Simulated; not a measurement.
# How long does r²SCAN take for Ba2SrI6?

The system is a crystal of composition Ba2SrI6. A relaxation of cell and atoms at the r²SCAN+rVV10 level (9 atoms, 6×6×4 k mesh) needed 3.3 min, on 4 threads of an Arm Neoverse N1. Every run below took under five minutes.

Starting cell: 9 atoms, space group P-3m1, edges of 9.044, 9.044 and 5.397 Å, angles of 90°, 90° and 120°, 42.47 Å³ per atom. Relaxation of cell and atoms, computed with an electronic-structure code. Further output: fields on a grid. Settings: plane waves to 500 eV with PAW; a 6×6×4 k mesh; no spin polarisation. r²SCAN+rVV10 took 3.3 min on 4 threads of an Arm Neoverse N1. Result: relaxed volume 43.75 Å³/atom, gap 2.91 eV.

Starting cell: 9 atoms, space group P-3m1, edges of 8.228, 8.228 and 6.336 Å, angles of 90°, 90° and 120°, 41.28 Å³ per atom. Relaxation of cell and atoms, run with an electronic-structure code. Further output: fields on a grid. Settings: plane waves to 420 eV with PAW; a 6×6×4 k mesh; no spin polarisation. PBEsol took 2.8 min on 4 threads of an Arm Neoverse V1. Result: relaxed volume 42.43 Å³/atom, gap 2.40 eV.

The r²SCAN+rVV10 run was launched with `dft run input.yaml --threads 4 --pin off --max-ram 4608MiB --backend cpu --events-out ev --progress --plain --runs-dir out`.

Times are wall-clock times, each measured once on a host shared with other jobs, which makes it rough. The times of the program are those of a development build of December 2026. Gaps are read on the k mesh, which can miss the band edges. Results belong to these settings; their convergence is not shown here.
